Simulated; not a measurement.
CH5BFNSi at 8 levels of theory: results, times and hardware

CH5BFNSi (SMILES FBC1N[SiH2]1) has 10 atoms, and is taken here as neutral and with spin multiplicity 1. A run at the CCSD(T)/def2-TZVPP level (236 basis functions) needed 1.7 min, on 4 threads of an Arm Neoverse V1. Every run below took under five minutes.

Neighbour distances include: Si–N 1.72 Å, Si–C 1.87 Å, B–F 1.33 Å, C–N 1.50 Å. Single points, computed with an electronic-structure code. Each run used 4 threads of an Arm Neoverse V1.

Method     Basis                       Energy (hartree)  Correlation energy (hartree)  HOMO–LUMO gap (eV)  Dipole (D)  Wall time  Notes
PBE-D4     def2-TZVPP (236 functions)  −509.77250        –                             4.09                2.87        2.2 s      also forces
r²SCAN-D4  def2-TZVPP (236 functions)  −510.03623        –                             4.60                2.94        4.3 s      also forces
B3LYP-D4   def2-TZVPP (236 functions)  −510.21377        –                             5.73                3.03        3.7 s      also forces
PBE0-D4    def2-TZVPP (236 functions)  −509.81321        –                             6.17                –           2.3 s
ωB97X-V    def2-TZVPP (236 functions)  −510.05879        –                             10.49               –           6.0 s
B2PLYP     def2-TZVPP (236 functions)  −509.89466        –                             –                   –           4.5 s      9 frozen orbitals
MP2        def2-QZVPP (448 functions)  −509.33013        −0.90578                      –                   –           18 s       9 frozen orbitals
CCSD(T)    def2-TZVPP (236 functions)  −509.31360        −0.90857                      –                   –           1.7 min    9 frozen orbitals

On like hardware and at like settings, r²SCAN-D4/def2-TZVPP took about 1.9 times as long as PBE-D4/def2-TZVPP, and B3LYP-D4/def2-TZVPP about 1.7 times. No ratio to PBE-D4/def2-TZVPP is drawn for the other higher levels, since the runs differ in settings.

The CCSD(T)/def2-TZVPP run was launched with:
    dft run in.yaml --threads 4 --pin off --events-out ev --progress --plain --max-ram 10444MiB

Each time is the wall time of a single run on a host shared with other jobs, which makes it rough. The times of the program are those of a development build of December 2026. Unless noted, its times include a search for a lower state from other starts. The results hold for the settings shown, and need not be converged.
